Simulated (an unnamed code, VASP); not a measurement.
What PBE and HSE06 cost for Si40C2H26O9

The system is a slab of composition Si40C2H26O9. A run at the HSE06-D3(BJ) level (77 atoms, 1×1×1 k mesh) took 5.9 s in the unnamed code, on one NVIDIA H100 GPU and 4 threads of an AMD EPYC 7R13 (Zen 3).

Cell: 77 atoms, edges of 10.862, 10.862 and 24.070 Å, angles of 90°. Single points, run with the unnamed code. Settings: a 1×1×1 k mesh; no spin polarisation. Hardware for each run: one NVIDIA H100 GPU and 4 threads of an AMD EPYC 7R13 (Zen 3).

Method         Basis        Gap (eV)  Largest force (eV/Å)  Wall time  Notes
PBE            PAW, 420 eV  1.33      0.308                 2.1 s      also forces
revPBE-D3(BJ)  PAW, 420 eV  1.39      0.309                 2.1 s      also forces
r²SCAN         PAW, 500 eV  1.58      0.730                 3.6 s      also forces
HSE06-D3(BJ)   PAW, 420 eV  2.08      –                     5.9 s

No ratio to PBE is drawn for r²SCAN or HSE06-D3(BJ), since the runs differ in settings. From PBE to HSE06-D3(BJ) the gap goes from 1.33 to 2.08 eV.

Cell: 77 atoms, edges of 10.862, 10.862 and 24.070 Å, angles of 90°. Its atoms' positions may differ from those above. Single points with forces and stress, run with VASP 6.6.1. Settings: a 1×1×1 k mesh; no spin polarisation.

Method        Basis                      Gap (eV)  Largest force (eV/Å)  Hardware                                              Notes
PBE-D4        PAW (C, H, O, Si), 520 eV  1.33      0.467                 1 MPI rank, Intel Xeon
r²SCAN        PAW (C, H, O, Si), 580 eV  1.59      0.507                 1 MPI rank, Intel Xeon (Emerald Rapids)
HSE06-D3(BJ)  PAW (C, H, O, Si), 520 eV  2.09      0.695                 1 × NVIDIA H100 + 4 MPI ranks, AMD EPYC 7R13 (Zen 3)  PRECFOCK = Fast

From PBE-D4 to HSE06-D3(BJ) the gap goes from 1.33 to 2.09 eV.

Each step of the HSE06-D3(BJ) (VASP) run was launched with:
    mpirun -np 4 vasp_gam > vasp.out

Each time is the wall time of a single run on a shared host, where other jobs can slow it. Other jobs may have used the GPU too. The unnamed code was a development build of December 2026, and later builds may differ in speed. Gaps lie between the cell's highest filled and lowest empty level on the k mesh. Results belong to these settings; their convergence is not shown here.
